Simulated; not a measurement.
# The cost of calculations on Ta4

Ta4 has 4 atoms, and is taken here with a charge of −1 and with spin multiplicity 2. A run at the RPA@PBE/def2-TZVPD level (172 basis functions) needed 26 s, on 2 threads of an Arm Neoverse V2, building on an earlier run. Every run below took under five minutes.

Neighbour distances: Ta–Ta 2.52 to 2.61 Å. Single points, computed with an electronic-structure code. Settings: def2-TZVPD (172 functions); unrestricted; no search from other starts; core potential; started from an earlier run. Hardware for each run: 2 threads of an Arm Neoverse V2.

| Method | Energy (hartree) | Correlation energy (hartree) | Wall time | Notes |
| --- | --- | --- | --- | --- |
| PBE-D4 | −228.09506 | – | 33 s |  |
| r²SCAN-D4 | −228.01254 | – | 88 s |  |
| CAM-B3LYP-D4 | −227.58907 | – | 52 s |  |
| PBE0-D4 | −227.84169 | – | 30 s | also forces |
| r²SCANh-D4 | −227.91127 | – | 1.7 min |  |
| B2PLYP | −227.42800 | – | 51 s | no frozen orbitals |
| MP2 | −226.63569 | −1.39108 | 20 s | no frozen orbitals |
| RPA@PBE | −227.15988 | −2.13694 | 26 s | no frozen orbitals |

No ratio to PBE-D4 is drawn for the higher levels, because of different settings or a start from an earlier run. The highest filled level lies above zero in at least one run, where the extra charge is then held only by the finite basis. ⟨S²⟩ of the unrestricted determinant reaches 5.99, against 0.75 for a pure spin state.

The RPA@PBE run was launched with `dft run in.yaml --threads 2 --pin off --events-out ev --progress --plain --max-ram 4352MiB`.

Times are wall-clock times, each measured once on a host shared with other jobs, which makes it rough. The program was a development build of December 2026, and later builds may differ in speed. The results hold for the settings shown, and need not be converged.
